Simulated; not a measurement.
# What PBEsol and r²SCAN cost for LuAs3N4

The system is a crystal of composition LuAs3N4. A relaxation of cell and atoms at the r²SCAN+rVV10 level (8 atoms, 6×6×6 k mesh) finished in 3.7 min, on 4 threads of an Arm Neoverse V2. Every run below took under five minutes.

Starting cell: 8 atoms, space group Cm, edges of 5.605, 5.605 and 4.799 Å, angles of 112.2°, 112.2° and 49.4°, 13.02 Å³ per atom. Relaxation of cell and atoms, run with an electronic-structure code. Further output: fields on a grid. Settings: plane waves to 500 eV with PAW; a 6×6×6 k mesh; no spin polarisation. r²SCAN+rVV10 took 3.7 min on 4 threads of an Arm Neoverse V2. Result: relaxed volume 13.37 Å³/atom, gap 0.78 eV.

Starting cell: 8 atoms, space group P1, edges of 5.678, 5.680 and 4.773 Å, angles of 112.7°, 112.4° and 48.8°, 13.14 Å³ per atom. Relaxation of cell and atoms, run with an electronic-structure code. Settings: plane waves to 420 eV with PAW; a 4×4×4 k mesh; no spin polarisation. PBEsol took 2.6 min on 4 threads of an Arm Neoverse V2. Result: relaxed volume 13.15 Å³/atom, gap 1.51 eV.

The r²SCAN+rVV10 run was launched with `dft run input.yaml --threads 4 --pin off --max-ram 4608MiB --backend cpu --events-out ev --progress --plain --runs-dir out`.

Each time is the wall time of a single run on a shared host, where other jobs can slow it. The program was a development build of December 2026, and later builds may differ in speed. Gaps are read on the k mesh, which can miss the band edges. Results belong to these settings; their convergence is not shown here.
